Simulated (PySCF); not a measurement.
# C5H6O4: results and run times by method

C5H6O4 (SMILES C=COC(=O)COC=O) has 15 atoms, and is taken here as neutral and with spin multiplicity 1. An NMR calculation at the PBE0/pcSseg-1 level (183 basis functions) needed 22 s in PySCF, on 1 thread of an Arm Neoverse V2.

Neighbour distances: C–O 1.19 to 1.42 Å, C–C 1.32 to 1.53 Å, C–H 1.07 to 1.10 Å. NMR calculations with field gradients, computed with PySCF 2.14.0 (with in-house routines). Settings: density fitting. Hardware for each run: 1 thread of an Arm Neoverse V2.
- LC-ωPBE (ANO-RCC-VDZP, 156 functions): 1.8 min; mean C shielding 65.0 ppm, mean H shielding 25.72 ppm, HOMO–LUMO gap 12.18 eV
- PBE0 (pcSseg-1, 183 functions): 22 s; mean C shielding 56.2 ppm, mean H shielding 25.70 ppm, HOMO–LUMO gap 7.11 eV
- ωB97X (6-311G**, 198 functions): 33 s; mean C shielding 63.5 ppm, mean H shielding 26.22 ppm, HOMO–LUMO gap 11.76 eV

No ratio to LC-ωPBE/ANO-RCC-VDZP is drawn for PBE0/pcSseg-1 or ωB97X/6-311G**, since the runs differ in settings.

Times are wall-clock times, each measured once on a shared host, where other jobs can slow it. The results hold for the settings shown, and need not be converged.
